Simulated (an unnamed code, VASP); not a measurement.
The cost of calculations on Zn2SbN3

The system is a crystal of composition Zn2SbN3. A relaxation of cell and atoms at the r²SCAN+rVV10 level (6 atoms, 10×10×10 k mesh) took 2.2 min in the unnamed code, on 2 threads of an AMD EPYC 9R45 (Zen 5).

Starting cell: 6 atoms, space group Immm, edges of 6.416 Å, angles of 153.7°, 142.6° and 46.3°, 11.81 Å³ per atom. Relaxation of cell and atoms, run with the unnamed code. Further output: fields on a grid. Settings: plane waves to 500 eV with PAW; a 10×10×10 k mesh; no spin polarisation. r²SCAN+rVV10 took 2.2 min on 2 threads of an AMD EPYC 9R45 (Zen 5). Result: relaxed volume 12.00 Å³/atom, no gap.

The cell is the same as at the start above. Single point with forces and stress, run with VASP 6.6.1. Settings: plane waves to 520 eV with PAW (N, Sb, Zn); an 8×8×8 k mesh; no spin polarisation; PBEsol with 1 MPI rank on an Intel Xeon Platinum 8375C (Ice Lake). Result: no gap, pressure 1.0 GPa, largest force 0.054 eV/Å.

The r²SCAN+rVV10 run was launched with:
    dft run input.yaml --threads 2 --pin off --max-ram 2211MiB --backend cpu --events-out ev --progress --plain --runs-dir out

Times are wall-clock times, each measured once on a host shared with other jobs, which makes it rough. The times of the unnamed code are those of a development build of December 2026. The results hold for the settings shown, and need not be converged.
